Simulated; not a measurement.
# The cost of calculations on Ge3O3

Ge3O3 has 6 atoms, and is taken here with a charge of −1 and with spin multiplicity 2. A run at the RPA@PBE/def2-TZVPD level (282 basis functions) took 22 s, on 4 threads of an Arm Neoverse V1, building on an earlier run. Every run below took under a minute.

Neighbour distances: Ge–Ge 2.50 to 2.66 Å, Ge–O 1.67 to 1.86 Å. Single points, computed with an electronic-structure code. Settings: def2-TZVPD (282 functions); unrestricted; no search from other starts; started from an earlier run. Each run used 4 threads of an Arm Neoverse V1.

| Method | Energy (hartree) | Correlation energy (hartree) | Wall time | Notes |
| --- | --- | --- | --- | --- |
| PBE-D4 | −6455.78352 | – | 12 s | also forces |
| r²SCAN-D4 | −6456.79204 | – | 24 s |  |
| PBE0-D4 | −6455.89399 | – | 22 s |  |
| r²SCAN0-D4 | −6456.67157 | – | 36 s |  |
| B2PLYP | −6455.69071 | – | 33 s | 30 frozen orbitals |
| MP2 | −6452.31072 | −1.46641 | 28 s | 30 frozen orbitals |
| RPA@PBE | −6452.86238 | −2.16063 | 22 s | 30 frozen orbitals |

No ratio to PBE-D4 is drawn for the higher levels, since the runs differ in settings.

The RPA@PBE run was launched with `dft run in.yaml --threads 4 --pin off --events-out ev --progress --plain --max-ram 4787MiB`.

Each time is the wall time of a single run on a shared host, where other jobs can slow it. The program was a development build of December 2026, and later builds may differ in speed. The results hold for the settings shown, and need not be converged.
